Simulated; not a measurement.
# The cost of calculations on CHF2KS

CHF2KS (SMILES F[C]1(F)[SH+][K-]1) has 6 atoms, and is taken here as neutral and with spin multiplicity 1. A run at the r²SCAN-D4/def2-SVP level (89 basis functions) needed 3.9 s, on 1 thread of an Arm Neoverse V2.

Neighbour distances include: K–S 3.09 Å, K–C 2.68 Å, C–S 1.84 Å, C–F 1.38 to 1.39 Å. Single points, run with an electronic-structure code. Each run used 1 thread of an Arm Neoverse V2.

| Method | Basis | Energy (hartree) | Wall time | Notes |
| --- | --- | --- | --- | --- |
| r²SCAN-D4 | def2-SVP (89 functions) | −1235.92730 | 3.9 s | no search from other starts |
| HF | STO-3G (38 functions) | −1220.27944 | 0.24 s |  |

No ratio is drawn from the two times, since the runs differ in settings.

The r²SCAN-D4/def2-SVP run was launched with `dft run input.yaml --threads 1 --pin off --max-ram 2610MiB --events-out events.jsonl --progress --plain --runs-dir runs`.

Times are wall-clock times, each measured once on a host shared with other jobs, which makes it rough. The program was a development build of December 2026, and later builds may differ in speed. Unless noted, its times include a search for a lower state from other starts. The results hold for the settings shown, and need not be converged.
